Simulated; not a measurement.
# GeSi23 at 2 levels of theory: results, times and hardware

The system is a supercell of composition GeSi23. A run at the HSE06 level (24 atoms, 1×1×1 shifted k mesh) finished in 14 s, on one NVIDIA H100 GPU and 4 threads of an AMD EPYC 7R13 (Zen 3). Every run below took under a minute.

Cell: 24 atoms, edges of 7.683, 7.683 and 11.525 Å, angles of 60°, 20.04 Å³ per atom. Single points with forces, populations and analysis of states, computed with an electronic-structure code. Settings: a 1×1×1 shifted k mesh; no spin polarisation; symmetry off.
- r²SCAN (plane waves to 500 eV with PAW): 12 s on 4 threads of an AMD EPYC 7R13 (Zen 3); gap 1.33 eV, largest force 0.055 eV/Å
- HSE06 (plane waves to 420 eV with PAW): 14 s on one NVIDIA H100 GPU and 4 threads of an AMD EPYC 7R13 (Zen 3); largest force 0.072 eV/Å

No cost ratio is given, since the runs differ in hardware and settings. At one k point in this cell, the results of HSE06 may be off.

The HSE06 run was launched with `dft run in.yaml --threads 4 --pin off --max-ram 61750MiB --runs-dir r --events-out ev --progress --plain --backend cuda --devices 0, --max-vram 37GiB`.

Times are wall-clock times, each measured once on a shared host, where other jobs can slow it. Other jobs may have used the GPU too. The program was a development build of December 2026, and later builds may differ in speed. Gaps lie between the cell's highest filled and lowest empty level on the k mesh. The 1×1×1 mesh is coarse, and a denser one would cost more. Results belong to these settings; their convergence is not shown here.
